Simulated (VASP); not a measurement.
Timings for ErBi: PBE, r²SCAN50 and more

The system is a crystal of composition ErBi. A run at the r²SCAN50 level (2 atoms, 4×4×4 k mesh) needed 74 min in VASP, with 4 MPI ranks on an Intel Xeon Platinum 8488C (Sapphire Rapids).

Cell: 2 atoms, space group Fm-3m, edges of 4.374 Å, angles of 60°, 29.59 Å³ per atom. Single points, computed with VASP 6.6.1.

Method    Basis                   k mesh  Gap (eV)  Pressure (GPa)  Net moment (μB)  Wall time  Hardware                                                  Notes
LDA+U     PAW (Bi_d, Er), 600 eV  8×8×8   none      1.3             –                1.7 min    1 MPI rank, Intel Xeon                                    U = 7 eV on Er; no spin polarisation
PBE+U     PAW (Bi_d, Er), 600 eV  8×8×8   none      5.5             2.70             7.5 min    1 MPI rank, Intel Xeon Platinum 8375C (Ice Lake)          U = 6 eV on Er; spin-polarised; also populations
r²SCAN    PAW (Bi_d, Er), 800 eV  7×7×7   none      4.0             2.82             10 min     1 MPI rank, Intel Xeon                                    spin-polarised; also populations and fields on a grid
HF        PAW (Bi_d, Er), 520 eV  4×4×4   none      −2.1            3.59             34 min     4 MPI ranks, Intel Xeon 6975P-C (Granite Rapids)          spin-polarised; also populations
r²SCAN50  PAW (Bi_d, Er), 800 eV  4×4×4   none      1.7             3.00             74 min     4 MPI ranks, Intel Xeon Platinum 8488C (Sapphire Rapids)  spin-polarised; also populations

No ratio to PBE+U is drawn for r²SCAN or r²SCAN50, since the runs differ in hardware and settings. The times of r²SCAN, HF and r²SCAN50 include a first step with PBE, which took 3.1 min, 54 s and 52 s.

Each step of the r²SCAN50 run was launched with:
    mpirun -np 4 vasp_std > vasp.out

Each time is the wall time of a single run on a shared host, where other jobs can slow it. Some runs may not have reached the lowest state. Results belong to these settings; their convergence is not shown here.
